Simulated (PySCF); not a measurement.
# Timings for C4H16BNSi2: CAM-B3LYP and PBE0

C4H16BNSi2 (SMILES BC(C)(N[SiH3])[SiH2]CC) has 24 atoms, and is taken here as neutral and with spin multiplicity 1. An NMR calculation at the PBE0/pcSseg-1 level (230 basis functions) finished in 2.7 min in PySCF, on 1 thread of an Intel Xeon at 2.5 GHz.

Neighbour distances include: Si–N 1.71 Å, Si–C 1.90 to 1.97 Å, C–N 1.45 Å, C–C 1.52 to 1.53 Å. NMR calculation with field gradients, run with PySCF 2.14.0 (with in-house routines). Settings: pcSseg-1 (230 functions); density fitting. PBE0 took 2.7 min on 1 thread of an Intel Xeon at 2.5 GHz. Result: mean C shielding 155.1 ppm, mean H shielding 28.76 ppm, HOMO–LUMO gap 5.22 eV.

Another geometry was used too. Neighbour distances include: Si–N 1.71 Å, Si–C 1.90 to 1.97 Å, C–N 1.44 Å, C–C 1.52 to 1.53 Å. NMR calculation, computed with PySCF 2.14.0 (with in-house routines). Settings: 6-31G* (152 functions); density fitting. CAM-B3LYP took 54 s on 1 thread of an Arm Neoverse N1. Result: mean C shielding 164.8 ppm, mean H shielding 29.58 ppm, HOMO–LUMO gap 7.75 eV.

Each time is the wall time of a single run on a host shared with other jobs, which makes it rough. Results belong to these settings; their convergence is not shown here.
